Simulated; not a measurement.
The cost of calculations on C2H7BClN

C2H7BClN has 12 atoms, and is taken here as neutral and with spin multiplicity 1. A run at the CCSD(T)/def2-TZVPP level (264 basis functions) needed 1.8 min, on 8 threads of an AMD EPYC 7R43 (Zen 3). Every run below took under five minutes.

Neighbour distances include: B–Cl 1.79 Å, C–N 1.44 Å, B–N 1.39 Å, B–C 1.56 Å. The geometry need not be a minimum. Single points, computed with an electronic-structure code. Each one ran with 8 threads of an AMD EPYC 7R43 (Zen 3).

Method     Basis                       Energy (hartree)  Correlation energy (hartree)  HOMO–LUMO gap (eV)  Wall time  Notes
LDA        def2-TZVPP (264 functions)  −617.41964        –                             –                   1.5 s
PBE-D4     def2-TZVPP (264 functions)  −619.99639        –                             –                   2.2 s
B97M-V     def2-TZVPP (264 functions)  −620.28837        –                             –                   6.5 s
r²SCAN-D4  def2-TZVPP (264 functions)  −620.27450        –                             –                   3.7 s
HF         STO-3G (36 functions)       −611.69552        –                             –                   0.20 s
B3LYP-D4   def2-TZVPP (264 functions)  −620.44239        –                             –                   2.6 s
PBE0-D4    def2-TZVPP (264 functions)  −620.05929        –                             8.36                2.5 s
ωB97M-V    def2-TZVPP (264 functions)  −620.29670        –                             –                   6.0 s
PBE-QIDH   def2-TZVPP (264 functions)  −619.94790        –                             –                   4.4 s      9 frozen orbitals
MP2        def2-QZVPP (508 functions)  −619.55584        −0.91686                      –                   16 s       9 frozen orbitals
RPA@PBE    def2-TZVPP (264 functions)  −619.98864        −1.41942                      –                   4.5 s      9 frozen orbitals
CCSD(T)    def2-TZVPP (264 functions)  −619.56113        −0.94234                      –                   1.8 min    9 frozen orbitals

With matching settings and hardware, PBE-QIDH/def2-TZVPP took about 2.0 times as long as PBE-D4/def2-TZVPP, RPA@PBE/def2-TZVPP about 2.0 times and CCSD(T)/def2-TZVPP about 48 times. No ratio to PBE-D4/def2-TZVPP is drawn for MP2/def2-QZVPP, since the runs differ in settings.

The CCSD(T)/def2-TZVPP run was launched with:
    dft run in.yaml --threads 8 --pin off --events-out ev --progress --plain --max-ram 19148MiB

Times are wall-clock times, each measured once on a shared host, where other jobs can slow it. The program was a development build of December 2026, and later builds may differ in speed. Unless noted, its times include a search for a lower state from other starts. Results belong to these settings; their convergence is not shown here.
